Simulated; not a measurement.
# CH2BGaN: results and run times by method

CH2BGaN (SMILES [Ga][N]1B[CH]1) has 6 atoms, and is taken here as neutral and with spin multiplicity 2. A run at the r²SCAN-D4/def2-SVP level (84 basis functions) finished in 1.9 s, on 2 threads of an Intel Xeon at 2.7 GHz. Every run below took under ten seconds.

Neighbour distances include: Ga–N 1.91 Å, C–N 1.43 Å, B–N 1.49 Å, B–C 1.42 Å. Single points, run with an electronic-structure code. Settings: unrestricted. Each run used 2 threads of an Intel Xeon at 2.7 GHz.

| Method | Basis | Energy (hartree) | Wall time | Notes |
| --- | --- | --- | --- | --- |
| r²SCAN-D4 | def2-SVP (84 functions) | −2043.29031 | 1.9 s | no search from other starts |
| HF | STO-3G (35 functions) | −2017.60530 | 5.1 s |  |

No cost ratio is given, since the runs differ in settings. ⟨S²⟩ of the unrestricted determinant reaches 1.87, against 0.75 for a pure spin state.

The r²SCAN-D4/def2-SVP run was launched with `dft run input.yaml --threads 2 --pin off --max-ram 4350MiB --events-out events.jsonl --progress --plain --runs-dir runs`.

Times are wall-clock times, each measured once on a shared host, where other jobs can slow it. The program was a development build of December 2026, and later builds may differ in speed. Unless noted, its times include a search for a lower state from other starts. The results hold for the settings shown, and need not be converged.
